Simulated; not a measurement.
# How long does r²SCAN take for NHSeOF?

NHSeOF (SMILES F[se+]1[nH]o1) has 5 atoms, and is taken here with a charge of +1 and with spin multiplicity 1. A run at the r²SCAN-D4/def2-SVP level (79 basis functions) needed 1.4 s, on 2 threads of an Arm Neoverse V1.

Neighbour distances include: Se–F 1.73 Å, Se–O 1.68 Å, N–Se 1.76 Å, N–O 1.42 Å. Single points, run with an electronic-structure code. Hardware for each run: 2 threads of an Arm Neoverse V1.
- r²SCAN-D4 (def2-SVP, 79 functions; no search from other starts): 1.4 s; energy −2630.89754 hartree
- HF (STO-3G, 34 functions): 0.16 s; energy −2599.32768 hartree

No cost ratio is given, since the runs differ in settings.

The r²SCAN-D4/def2-SVP run was launched with `dft run input.yaml --threads 2 --pin off --max-ram 4350MiB --events-out events.jsonl --progress --plain --runs-dir runs`.

Each time is the wall time of a single run on a shared host, where other jobs can slow it. The times of the program are those of a development build of December 2026. Unless noted, its times include a search for a lower state from other starts. The results hold for the settings shown, and need not be converged.
